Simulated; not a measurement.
# Timings for CH3AlGeSi: HF and r²SCAN

CH3AlGeSi (SMILES [CH]1=[Si]=[GeH][AlH]1) has 7 atoms, and is taken here as neutral and with spin multiplicity 1. A run at the r²SCAN-D4/def2-SVP level (97 basis functions) finished in 5.1 s, on 1 thread of an Intel Xeon at 2.5 GHz (Skylake/Cascade Lake). Every run below took under ten seconds.

Neighbour distances include: Ge–Si 2.55 Å, Al–Ge 2.42 Å, Si–C 1.79 Å, Al–C 1.99 Å. Single points, computed with an electronic-structure code. Each run used 1 thread of an Intel Xeon at 2.5 GHz (Skylake/Cascade Lake).

| Method | Basis | Energy (hartree) | HOMO–LUMO gap (eV) | Wall time | Notes |
| --- | --- | --- | --- | --- | --- |
| r²SCAN-D4 | def2-SVP (97 functions) | −2648.19216 | 1.27 | 5.1 s | no search from other starts |
| HF | STO-3G (44 functions) | −2615.33303 | – | 1.3 s |  |

No cost ratio is given, since the runs differ in settings.

The r²SCAN-D4/def2-SVP run was launched with `dft run input.yaml --threads 1 --pin off --max-ram 2610MiB --events-out events.jsonl --progress --plain --runs-dir runs`.

Each time is the wall time of a single run on a shared host, where other jobs can slow it. The program was a development build of December 2026, and later builds may differ in speed. Unless noted, its times include a search for a lower state from other starts. The results hold for the settings shown, and need not be converged.
